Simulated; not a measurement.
# TlSb at 4 levels of theory: results, times and hardware

The system is a crystal of composition TlSb. A run at the HSE06 level (4 atoms, 6×6×2 k mesh) took 29 s, on 4 threads of an Arm Neoverse V1.

Cell: 4 atoms, space group P6_3/mmc, edges of 4.289, 4.289 and 7.633 Å, angles of 90°, 90° and 120°, 30.41 Å³ per atom. Single points, run with an electronic-structure code. Settings: no spin polarisation. Each run used 4 threads of an Arm Neoverse V1.

| Method | Basis | k mesh | Gap (eV) | Pressure (GPa) | Wall time | Notes |
| --- | --- | --- | --- | --- | --- | --- |
| PBE | PAW, 420 eV | 6×6×4 | none | – | 8.4 s | also bands on a path and Wannier functions |
| r²SCAN | PAW, 500 eV | 6×6×2 | none | −0.1 | 2.8 s | also forces and stress |
| HSE06 | PAW, 420 eV | 6×6×2 | none | −0.7 | 29 s | also forces, stress and fields on a grid |

No ratio to PBE is drawn for r²SCAN or HSE06, since the runs differ in settings.

Starting cell: 4 atoms, space group P6_3/mmc, edges of 4.217, 4.217 and 7.607 Å, angles of 90°, 90° and 120°, 29.29 Å³ per atom. Relaxation of cell and atoms, computed with an electronic-structure code. Settings: plane waves to 500 eV with PAW; a 6×6×4 k mesh; no spin polarisation. r²SCAN+rVV10 took 35 s on 2 threads of an Arm Neoverse V1. Result: relaxed volume 29.72 Å³/atom, no gap.

The HSE06 run was launched with `dft run input.yaml --threads 4 --pin off --max-ram 3686MiB --backend cpu --events-out ev --progress --plain --runs-dir out`.

Each time is the wall time of a single run on a shared host, where other jobs can slow it. The times of the program are those of a development build of December 2026. Results belong to these settings; their convergence is not shown here.
